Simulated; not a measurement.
# How long does RPA@PBE take for C4H22B18Fe?

C4H22B18Fe has 45 atoms, and is taken here with a charge of −2 and with spin multiplicity 1. A run at the RPA@PBE/def2-SVP level (449 basis functions) finished in 12 s, on one NVIDIA H100 GPU and 2 threads of an AMD EPYC 7R13 (Zen 3), building on an earlier run. Every run below took under a minute.

Neighbour distances include: Fe–C 2.02 Å, Fe–B 2.10 to 2.15 Å, C–C 1.62 Å, B–C 1.70 to 1.72 Å. Single points, computed with an electronic-structure code. Hardware for each run: one NVIDIA H100 GPU and 2 threads of an AMD EPYC 7R13 (Zen 3).

| Method | Basis | Energy (hartree) | Correlation energy (hartree) | HOMO–LUMO gap (eV) | Wall time | Notes |
| --- | --- | --- | --- | --- | --- | --- |
| LDA | def2-TZVP (859 functions) | −1868.47512 | – | 2.21 | 8.6 s | no search from other starts; density fitting; started from an earlier run |
| revPBE-D4 | def2-TZVP (859 functions) | −1877.31450 | – | 2.30 | 9.0 s | no search from other starts; density fitting; started from an earlier run |
| r²SCAN-D4 | def2-TZVP (859 functions) | −1876.97467 | – | 2.61 | 8.0 s | no search from other starts; density fitting; started from an earlier run |
| HF | STO-3G (150 functions) | −1849.81278 | – | 11.72 | 5.5 s | no search from other starts |
| BHLYP-D4 | def2-TZVP (859 functions) | −1876.86058 | – | 6.93 | 10 s | no search from other starts; density fitting; started from an earlier run |
| HSE06 | aug-cc-pVDZ (763 functions) | −1876.11761 | – | – | 17 s | density fitting; also forces |
| PBE0-D4 | def2-TZVP (859 functions) | −1876.36455 | – | 4.90 | 13 s | no search from other starts; density fitting; started from an earlier run |
| MP2 | def2-SVP (449 functions) | −1873.31041 | −2.94945 | – | 11 s | 27 frozen orbitals; no search from other starts; started from an earlier run |
| RPA@PBE | def2-SVP (449 functions) | −1874.75899 | −4.66485 | – | 12 s | 27 frozen orbitals; no search from other starts; started from an earlier run |

No ratio to LDA/def2-TZVP is drawn for the higher levels, because of different settings or a start from an earlier run. The highest filled level lies above zero in at least one run, where the extra charge is then held only by the finite basis.

The RPA@PBE/def2-SVP run was launched with `dft run in.yaml --threads 2 --pin off --events-out ev --progress --plain --max-ram 22528MiB --backend cuda --devices 0, --max-vram 18GiB`.

Times are wall-clock times, each measured once on a host shared with other jobs, which makes it rough. Other jobs may have used the GPU too. The program was a development build of December 2026, and later builds may differ in speed. Unless noted, its times include a search for a lower state from other starts. Results belong to these settings; their convergence is not shown here.
